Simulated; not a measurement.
# The cost of calculations on AlSi2H6F

AlSi2H6F (SMILES F[SiH2][AlH2-][SiH2+]) has 10 atoms, and is taken here as neutral and with spin multiplicity 1. A run at the r²SCAN-D4/def2-SVP level (98 basis functions) needed 1.6 s, on 2 threads of an Arm Neoverse V2.

Neighbour distances: Al–Si 2.46 to 2.50 Å, Si–F 1.78 Å, Si–H 1.48 Å, Al–H 1.58 Å. Single points, run with an electronic-structure code. Each run used 2 threads of an Arm Neoverse V2.
- r²SCAN-D4 (def2-SVP, 98 functions; no search from other starts): 1.6 s; energy −924.36562 hartree
- HF (STO-3G, 38 functions): 0.12 s; energy −911.69833 hartree

No ratio is drawn from the two times, since the runs differ in settings.

The r²SCAN-D4/def2-SVP run was launched with `dft run input.yaml --threads 2 --pin off --max-ram 4350MiB --events-out events.jsonl --progress --plain --runs-dir runs`.

Times are wall-clock times, each measured once on a host shared with other jobs, which makes it rough. The program was a development build of December 2026, and later builds may differ in speed. Unless noted, its times include a search for a lower state from other starts. Results belong to these settings; their convergence is not shown here.
